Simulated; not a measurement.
# What PBEsol and r²SCAN cost for GeSiO4

The system is a periodic cell of composition GeSiO4. A run at the r²SCAN level (72 atoms, 1×1×1 shifted k mesh) took 21 s, on one NVIDIA H100 GPU and 2 threads of an AMD EPYC 7R13 (Zen 3).

Cell: 72 atoms, space group P1, edges of 9.943, 9.950 and 11.090 Å, angles of 90°, 90° and 120°, 13.20 Å³ per atom. Single point with forces, populations, fields on a grid and analysis of states, run with an electronic-structure code. Settings: plane waves to 500 eV with PAW; a 1×1×1 shifted k mesh; no spin polarisation; symmetry off. r²SCAN took 21 s on one NVIDIA H100 GPU and 2 threads of an AMD EPYC 7R13 (Zen 3). Result: gap 5.48 eV, largest force 0.275 eV/Å.

Starting cell: 72 atoms, space group P1, edges of 9.942, 9.942 and 11.132 Å, angles of 90°, 90° and 120°, 13.23 Å³ per atom. Relaxation of the atoms and part of the cell, run with an electronic-structure code. Further output: populations. Settings: plane waves to 420 eV with PAW; a 1×1×1 shifted k mesh; no spin polarisation; symmetry off. PBEsol took 40 s on one NVIDIA H100 GPU and 2 threads of an AMD EPYC 7R13 (Zen 3). Result: relaxed volume 13.20 Å³/atom, gap 4.72 eV.

The r²SCAN run was launched with `dft run in.yaml --threads 2 --pin off --max-ram 30400MiB --runs-dir r --events-out ev --progress --plain --backend cuda --devices 0, --max-vram 18GiB`.

Each time is the wall time of a single run on a shared host, where other jobs can slow it. Other jobs may have used the GPU too. The program was a development build of December 2026, and later builds may differ in speed. Gaps are read on the k mesh, which can miss the band edges. The 1×1×1 mesh is coarse, and a denser one would cost more. Results belong to these settings; their convergence is not shown here.
